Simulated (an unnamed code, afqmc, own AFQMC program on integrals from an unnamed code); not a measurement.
AFQMC/CISD for BHO

BHO has 3 atoms, and is taken here with a charge of +1 and with spin multiplicity 2.

Neighbour distances: B–O 1.27 Å, O–H 0.95 Å. Single points, computed with the unnamed code.

Method               Basis                       Energy (hartree)  Correlation energy (hartree)  Wall time  Hardware                                           Notes
LDA                  cc-pVDZ (33 functions)      −99.44849         –                             0.45 s     1 thread, Arm Neoverse V1                          unrestricted
PBE                  cc-pVDZ (33 functions)      −100.16258        –                             0.76 s     1 thread, Arm Neoverse V1                          unrestricted
r²SCAN               cc-pVDZ (33 functions)      −100.23313        –                             1.4 s      1 thread, Arm Neoverse V1                          unrestricted; also forces
HF                   cc-pVDZ (33 functions)      −99.79103         –                             0.19 s     1 thread, Arm Neoverse V1                          unrestricted
B3LYP                cc-pVDZ (33 functions)      −100.28551        –                             0.64 s     1 thread, Arm Neoverse V1                          unrestricted
r²SCAN0              cc-pVDZ (33 functions)      −100.21927        –                             1.2 s      1 thread, Arm Neoverse V1                          unrestricted
ωB97M-V              cc-pVDZ (33 functions)      −100.25145        –                             2.8 s      1 thread, Arm Neoverse V1                          unrestricted; also forces
B2PLYP               cc-pVDZ (33 functions)      −100.19728        –                             0.91 s     1 thread, Arm Neoverse V1                          2 frozen orbitals; unrestricted
MP2                  cc-pVDZ (33 functions)      −100.01777        −0.22674                      0.40 s     1 thread, Arm Neoverse V1                          2 frozen orbitals; unrestricted; also forces
RPA@PBE              cc-pVDZ (33 functions)      −100.13452        −0.35865                      0.79 s     1 thread, Arm Neoverse V1                          2 frozen orbitals; unrestricted
FIC-NEVPT4(SD)(5,5)  cc-pVDZ (33 functions)      −100.02972        –                             0.79 s     1 thread, Arm Neoverse V1                          frozen core; restricted open-shell
CCSD(T)              cc-pVDZ (33 functions)      −100.03227        −0.24124                      1.7 s      1 thread, Arm Neoverse V1                          2 frozen orbitals; unrestricted; also forces
CCSD(T)              def2-TZVPP (76 functions)   −100.12523        −0.29678                      4.8 s      1 × NVIDIA H100 + 1 thread, AMD EPYC 7R13 (Zen 3)  2 frozen orbitals; unrestricted
CCSD(T)              def2-QZVPP (144 functions)  −100.15122        −0.31799                      9.0 s      4 threads, Arm Neoverse V1                         2 frozen orbitals; unrestricted
CCSDT                6-31++G** (44 functions)    −100.02902        −0.23743                      6.5 s      1 thread, AMD EPYC 7B13 (Zen 3)                    2 frozen orbitals; unrestricted
CCSDT(Q)             cc-pVDZ (33 functions)      −100.03363        −0.24261                      7.0 s      1 thread, Arm Neoverse V1                          2 frozen orbitals; unrestricted
CCSDTQ               6-31G (20 functions)        −99.91331         −0.16354                      30 s       1 thread, AMD EPYC 7B13 (Zen 3)                    2 frozen orbitals; unrestricted
full CI              6-31G (20 functions)        −99.91325         –                             45 s       1 thread, AMD EPYC 7B13 (Zen 3)                    2 frozen orbitals; restricted open-shell

No ratio to PBE/cc-pVDZ is drawn for the higher levels, because of different hardware or settings or searches for a lower state. CCSDT(Q)/cc-pVDZ lies 1.36 millihartree below CCSD(T)/cc-pVDZ.

The geometry is the same as above. Single point, computed with afqmc (an in-house AFQMC program). Settings: cc-pVQZ (140 functions); unrestricted; 9 correlated electrons; integrals made beforehand. AFQMC/CISD (phaseless, with the CISD trial state; statistical error 0.29 millihartree) on one NVIDIA H100 GPU and 2 threads of an AMD EPYC 7R13 (Zen 3). Result: energy −100.15113 hartree.

The AFQMC/CISD/cc-pVQZ run was launched with:
    afqmc ham --method phaseless --trial cisd --walkers 200 --populations 10 --least-time 60 --time-step 0.005 --steps-per-block 50 --equilibration-blocks 28 --max-blocks 4000 --target-error 0.00018 --factor-cut 1e-05 --start spin_pure --seed 5825 --release-times 0.24,0.51,0.99,1.62,2.4 --release-step 0.03 --release-every 3 --taylor-order 6

Each time is the wall time of a single run on a shared host, where other jobs can slow it. Other jobs may have used the GPU too. The unnamed code was a development build of December 2026, and later builds may differ in speed. Unless noted, its times include a search for a lower state from other starts. Results belong to these settings; their convergence is not shown here.
